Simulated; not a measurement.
# C3H9ISi at 2 levels of theory: results, times and hardware

C3H9ISi (SMILES CCC[SiH2]I) has 14 atoms, and is taken here as neutral and with spin multiplicity 1. A run at the r²SCAN-D4/def2-SVP level (131 basis functions) needed 5.1 s, on 2 threads of an Intel Xeon at 2.5 GHz (Skylake/Cascade Lake). Every run below took under ten seconds.

Neighbour distances include: Si–I 2.47 Å, Si–C 1.90 Å, C–C 1.52 to 1.53 Å, Si–H 1.46 Å. Single points, run with an electronic-structure code. Each run used 2 threads of an Intel Xeon at 2.5 GHz (Skylake/Cascade Lake).

| Method | Basis | Energy (hartree) | Wall time | Notes |
| --- | --- | --- | --- | --- |
| r²SCAN-D4 | def2-SVP (131 functions) | −706.80767 | 5.1 s | no search from other starts; core potential |
| HF | STO-3G (60 functions) | −7253.82995 | 1.7 s |  |

No ratio is drawn from the two times, since the runs differ in settings.

The r²SCAN-D4/def2-SVP run was launched with `dft run input.yaml --threads 2 --pin off --max-ram 4350MiB --events-out events.jsonl --progress --plain --runs-dir runs`.

Each time is the wall time of a single run on a host shared with other jobs, which makes it rough. The times of the program are those of a development build of December 2026. Unless noted, its times include a search for a lower state from other starts. Results belong to these settings; their convergence is not shown here.
